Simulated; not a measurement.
# LiSiS2 at 2 levels of theory: results, times and hardware

LiSiS2 (SMILES [Li][Si]1=[S+]S1) has 4 atoms, and is taken here with a charge of +1 and with spin multiplicity 1. A run at the r²SCAN-D4/def2-SVP level (63 basis functions) needed 4.5 s, on 1 thread of an AMD EPYC (Zen 3). Every run below took under ten seconds.

Neighbour distances: S–S 2.17 Å, Si–S 2.13 Å, Li–Si 2.57 Å. Single points, computed with an electronic-structure code. Hardware for each run: 1 thread of an AMD EPYC (Zen 3).

| Method | Basis | Energy (hartree) | Wall time | Notes |
| --- | --- | --- | --- | --- |
| r²SCAN-D4 | def2-SVP (63 functions) | −1092.75766 | 4.5 s | no search from other starts |
| HF | STO-3G (32 functions) | −1079.16426 | 0.68 s |  |

No cost ratio is given, since the runs differ in settings.

The r²SCAN-D4/def2-SVP run was launched with `dft run input.yaml --threads 1 --pin off --max-ram 2610MiB --events-out events.jsonl --progress --plain --runs-dir runs`.

Times are wall-clock times, each measured once on a shared host, where other jobs can slow it. The program was a development build of December 2026, and later builds may differ in speed. Unless noted, its times include a search for a lower state from other starts. Results belong to these settings; their convergence is not shown here.
